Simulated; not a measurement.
# Timings for Ag4H4: PBE, CCSD(T) and more

Ag4H4 has 8 atoms, and is taken here as neutral and with spin multiplicity 1. A run at the CCSD(T)/def2-SVP level (144 basis functions) finished in 87 s, on 4 threads of an Intel Xeon Platinum 8375C (Ice Lake), building on an earlier run. Every run below took under five minutes.

Neighbour distances: Ag–Ag 2.74 Å, Ag–H 1.79 Å. Single points, computed with an electronic-structure code. Settings: no search from other starts; core potential; started from an earlier run. Each one ran with 4 threads of an Intel Xeon Platinum 8375C (Ice Lake).

| Method | Basis | Energy (hartree) | Correlation energy (hartree) | HOMO–LUMO gap (eV) | Wall time | Notes |
| --- | --- | --- | --- | --- | --- | --- |
| PBE-D4 | def2-TZVP (184 functions) | −590.50813 | – | 3.58 | 1.7 s |  |
| revPBE-D4 | def2-TZVP (184 functions) | −590.70769 | – | 3.61 | 1.9 s |  |
| B97M-V | def2-TZVP (184 functions) | −590.42398 | – | 3.94 | 8.0 s |  |
| r²SCAN-D4 | def2-TZVP (184 functions) | −590.66166 | – | 3.99 | 3.5 s |  |
| HF | def2-TZVP (184 functions) | −586.80705 | – | 10.65 | 1.5 s |  |
| LC-ωPBE | def2-TZVP (184 functions) | −590.54084 | – | 10.06 | 2.3 s |  |
| PBE0-D4 | def2-TZVP (184 functions) | −590.42882 | – | 5.58 | 2.5 s |  |
| ωB97X-V | def2-TZVP (184 functions) | −590.33120 | – | 9.67 | 8.0 s |  |
| B2PLYP | def2-TZVP (184 functions) | −589.84794 | – | – | 4.9 s | no frozen orbitals |
| MP2 | def2-TZVP (184 functions) | −588.84799 | −2.04095 | – | 2.4 s | no frozen orbitals |
| RPA@PBE | def2-TZVP (184 functions) | −589.38902 | −2.67983 | – | 5.5 s | no frozen orbitals |
| CCSD(T) | def2-SVP (144 functions) | −588.16161 | −1.48959 | – | 87 s | no frozen orbitals |

No ratio to PBE-D4/def2-TZVP is drawn for the higher levels, because of different settings or a start from an earlier run.

The CCSD(T)/def2-SVP run was launched with `dft run in.yaml --threads 4 --pin off --events-out ev --progress --plain --max-ram 3916MiB`.

Each time is the wall time of a single run on a host shared with other jobs, which makes it rough. The program was a development build of December 2026, and later builds may differ in speed. Results belong to these settings; their convergence is not shown here.
